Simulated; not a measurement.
# How long does CCSD(T) take for CH6BFSi2?

CH6BFSi2 (SMILES FBC1[SiH2][SiH2]1) has 11 atoms, and is taken here as neutral and with spin multiplicity 1. A run at the CCSD(T)/def2-TZVPP level (261 basis functions) took 2.3 min, on 4 threads of an Arm Neoverse V2. Every run below took under five minutes.

Neighbour distances include: Si–Si 2.23 Å, Si–C 1.92 Å, B–F 1.33 Å, B–C 1.52 Å. Single points, run with an electronic-structure code. Settings: def2-TZVPP (261 functions). Each one ran with 4 threads of an Arm Neoverse V2.

| Method | Energy (hartree) | Correlation energy (hartree) | HOMO–LUMO gap (eV) | Dipole (D) | Wall time | Notes |
| --- | --- | --- | --- | --- | --- | --- |
| BLYP-D4 | −745.46601 | – | 4.68 | – | 2.3 s |  |
| revPBE-D4 | −745.35235 | – | 4.78 | – | 2.0 s |  |
| B97M-V | −745.33576 | – | 5.06 | – | 9.0 s |  |
| r²SCAN-D4 | −745.36955 | – | 5.26 | 1.74 | 5.5 s | also forces |
| HSE06-D4 | −745.06271 | – | 5.82 | – | 3.5 s |  |
| LC-ωPBE | −745.21557 | – | 11.17 | – | 2.8 s |  |
| PBE0-D4 | −745.08498 | – | 6.59 | – | 3.2 s |  |
| PBE-QIDH | −744.88389 | – | – | – | 6.0 s | 13 frozen orbitals |
| MP2 | −744.21756 | −0.75723 | – | – | 9.0 s | 13 frozen orbitals; also forces |
| RPA@PBE | −744.69221 | −1.29745 | – | – | 6.0 s | 13 frozen orbitals |
| CCSD(T) | −744.29873 | −0.83841 | – | – | 2.3 min | 13 frozen orbitals |

With matching settings and hardware, PBE-QIDH took about 2.7 times as long as BLYP-D4, RPA@PBE about 2.7 times and CCSD(T) about 60 times. No ratio to BLYP-D4 is drawn for r²SCAN-D4 or MP2, since the runs differ in settings. MP2 gives 90 % of the correlation energy of CCSD(T).

The CCSD(T) run was launched with `dft run in.yaml --threads 4 --pin off --events-out ev --progress --plain --max-ram 10444MiB`.

Times are wall-clock times, each measured once on a host shared with other jobs, which makes it rough. The times of the program are those of a development build of December 2026. Unless noted, its times include a search for a lower state from other starts. Results belong to these settings; their convergence is not shown here.
